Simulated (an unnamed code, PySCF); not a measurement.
# Timings for C6H5FSi: r²SCAN and more

C6H5FSi (SMILES C#CC1=C[SiH2]C=C1F) has 13 atoms, and is taken here as neutral and with spin multiplicity 1. An NMR calculation at the PBE0/pcSseg-1 level (168 basis functions) finished in PySCF.

Neighbour distances include: Si–C 1.88 Å, C–F 1.35 Å, C–C 1.20 to 1.47 Å, Si–H 1.46 Å. Single points, computed with the unnamed code. Each one ran with 2 threads of an Intel Xeon 6975P-C (Granite Rapids).

| Method | Basis | Energy (hartree) | HOMO–LUMO gap (eV) | Wall time | Notes |
| --- | --- | --- | --- | --- | --- |
| r²SCAN-D4 | def2-SVP (141 functions) | −620.32504 | 3.19 | 1.4 s | no search from other starts |
| HF | STO-3G (49 functions) | −610.85173 | – | 0.20 s |  |

No ratio is drawn from the two times, since the runs differ in settings.

Neighbour distances include: Si–C 1.88 Å, C–F 1.35 Å, C–C 1.20 to 1.47 Å, Si–H 1.46 Å. NMR calculation with field gradients and a triplet excitation, run with PySCF 2.14.0 (with in-house routines). Settings: pcSseg-1 (168 functions); density fitting; PBE0. Result: mean C shielding 62.6 ppm, mean H shielding 26.85 ppm, HOMO–LUMO gap 4.78 eV.

The r²SCAN-D4/def2-SVP run was launched with `dft run input.yaml --threads 2 --pin off --max-ram 5220MiB --events-out events.jsonl --progress --plain --runs-dir runs`.

Times are wall-clock times, each measured once on a shared host, where other jobs can slow it. The unnamed code was a development build of December 2026, and later builds may differ in speed. Unless noted, its times include a search for a lower state from other starts. The results hold for the settings shown, and need not be converged.
